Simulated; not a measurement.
# Timings for BSi33NH46: PBE, RPA@PBE and more

BSi33NH46 has 81 atoms, and is taken here as neutral and with spin multiplicity 1. A run at the RPA@PBE/def2-SVP level (852 basis functions) needed 15 s, on one NVIDIA H100 GPU and 11 threads of an AMD EPYC 7R13 (Zen 3), building on an earlier run.

Neighbour distances include: Si–Si 2.35 to 2.37 Å, Si–N 1.90 Å, B–Si 2.04 to 2.05 Å, B–N 1.63 Å. Single points, run with an electronic-structure code. Each run used one NVIDIA H100 GPU and 11 threads of an AMD EPYC 7R13 (Zen 3).

| Method | Basis | Energy (hartree) | Correlation energy (hartree) | HOMO–LUMO gap (eV) | Dipole (D) | Wall time | Notes |
| --- | --- | --- | --- | --- | --- | --- | --- |
| PBE-D4 | def2-TZVP (1559 functions) | −9656.45113 | – | 3.25 | 2.94 | 13 s | no search from other starts; density fitting; started from an earlier run; also forces |
| r²SCAN-D4 | def2-TZVP (1559 functions) | −9660.45929 | – | 3.53 | – | 12 s | no search from other starts; density fitting; started from an earlier run |
| HF | 6-31G (539 functions) | −9639.23838 | – | 10.19 | – | 5.5 s | no search from other starts; density fitting |
| B3LYP-D4 | 6-31G (539 functions) | −9660.52022 | – | 5.04 | – | 5.5 s | no search from other starts; density fitting |
| PBE0-D4 | def2-TZVP (1559 functions) | −9657.40514 | – | 4.86 | – | 15 s | no search from other starts; density fitting; started from an earlier run |
| B2GP-PLYP | def2-mTZVPP (1164 functions) | −9655.37063 | – | – | – | 93 s | 167 frozen orbitals; unrestricted; density fitting; also forces |
| MP2 | def2-SVP (852 functions) | −9641.40607 | −3.53482 | – | – | 13 s | 167 frozen orbitals; no search from other starts; started from an earlier run |
| RPA@PBE | def2-SVP (852 functions) | −9643.97516 | −6.50951 | – | – | 15 s | 167 frozen orbitals; no search from other starts; started from an earlier run |

No ratio to PBE-D4/def2-TZVP is drawn for the higher levels, since the runs differ in settings.

The RPA@PBE/def2-SVP run was launched with `dft run in.yaml --threads 11 --pin off --events-out ev --progress --plain --max-ram 174080MiB --backend cuda --devices 0, --max-vram 75GiB`.

Each time is the wall time of a single run on a host shared with other jobs, which makes it rough. The times of the program are those of a development build of December 2026. Unless noted, its times include a search for a lower state from other starts. Results belong to these settings; their convergence is not shown here.
